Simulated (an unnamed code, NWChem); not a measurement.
C8H18: results and run times by method

C8H18 (SMILES CCC(C)CC(C)C) has 26 atoms, and is taken here as neutral and with spin multiplicity 1. A run at the MP2/cc-pVTZ level (484 basis functions) took 26 s in the unnamed code, on 4 threads of an Intel Xeon at 2.7 GHz.

Neighbour distances: C–C 1.53 to 1.54 Å, C–H 1.09 to 1.10 Å. Single points, computed with the unnamed code. Each run used 4 threads of an Intel Xeon at 2.7 GHz.

Method     Basis                    Energy (hartree)  Dipole (D)  Wall time  Notes
PBE-D4     def2-TZVPP               −315.37635        0.15        13 s       also forces
r²SCAN-D4  def2-TZVPP               −315.62151        0.14        17 s       also forces
B3LYP-D4   def2-TZVPP               −315.86970        0.14        20 s       also forces
PBE0-D4    def2-TZVPP               −315.44157        0.13        19 s       also forces
ωB97M-V    def2-TZVPP               −315.62750        0.14        36 s       also forces
B2PLYP     def2-TZVPP               −315.50549        –           32 s
MP2        cc-pVTZ (484 functions)  −314.96570        –           26 s

No ratio to PBE-D4/def2-TZVPP is drawn for the higher levels, because of different settings or possibly different loads on the hosts.

Another geometry was used too. Neighbour distances: C–C 1.52 to 1.53 Å, C–H 1.09 to 1.10 Å. Single points with forces, computed with the unnamed code. Hardware for each run: 1 thread of an Arm Neoverse V1.

Method   Basis                         Energy (hartree)  Correlation energy (hartree)  HOMO–LUMO gap (eV)  Dipole (D)  Wall time  Notes
LDA      ANO-RCC-VDZP (202 functions)  −312.88472        –                             6.76                0.18        32 s
CCSD(T)  STO-3G (58 functions)         −310.33128        −0.55392                      –                   –           34 s       8 frozen orbitals

No cost ratio is given, since the runs differ in settings.

The geometry is the same as just above. Single points with forces, computed with NWChem 7.3.0.

Method  Basis                     Energy (hartree)  HOMO–LUMO gap (eV)  Dipole (D)
PBE     3-21G (108 functions)     −313.53673        –                   0.07
B3LYP   6-311G** (252 functions)  −315.79750        9.33                0.14

The MP2/cc-pVTZ run was launched with:
    dft run input.yaml --threads 4 --pin off --max-ram 11264MiB --backend cpu --events-out ev --progress --plain --runs-dir out

Times are wall-clock times, each measured once on a host shared with other jobs, which makes it rough. The unnamed code was a development build of December 2026, and later builds may differ in speed. Unless noted, its times include a search for a lower state from other starts. Results belong to these settings; their convergence is not shown here.
